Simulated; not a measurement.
The cost of calculations on AlSi2H5

AlSi2H5 (SMILES [SiH][AlH][SiH3]) has 8 atoms, and is taken here as neutral and with spin multiplicity 1. A run at the r²SCAN-D4/def2-SVP level (79 basis functions) finished in 3.6 s, on 1 thread of an Intel Xeon at 2.5 GHz (Skylake/Cascade Lake). Every run below took under ten seconds.

Neighbour distances: Al–Si 2.37 to 2.45 Å, Si–H 1.48 to 1.53 Å, Al–H 1.64 Å. Single points, run with an electronic-structure code. Each one ran with 1 thread of an Intel Xeon at 2.5 GHz (Skylake/Cascade Lake).

Method     Basis                    Energy (hartree)  Wall time  Notes
r²SCAN-D4  def2-SVP (79 functions)  −823.97020        3.6 s      no search from other starts
HF         STO-3G (32 functions)    −812.99798        0.51 s

No cost ratio is given, since the runs differ in settings.

The r²SCAN-D4/def2-SVP run was launched with:
    dft run input.yaml --threads 1 --pin off --max-ram 2610MiB --events-out events.jsonl --progress --plain --runs-dir runs

Times are wall-clock times, each measured once on a host shared with other jobs, which makes it rough. The times of the program are those of a development build of December 2026. Unless noted, its times include a search for a lower state from other starts. Results belong to these settings; their convergence is not shown here.
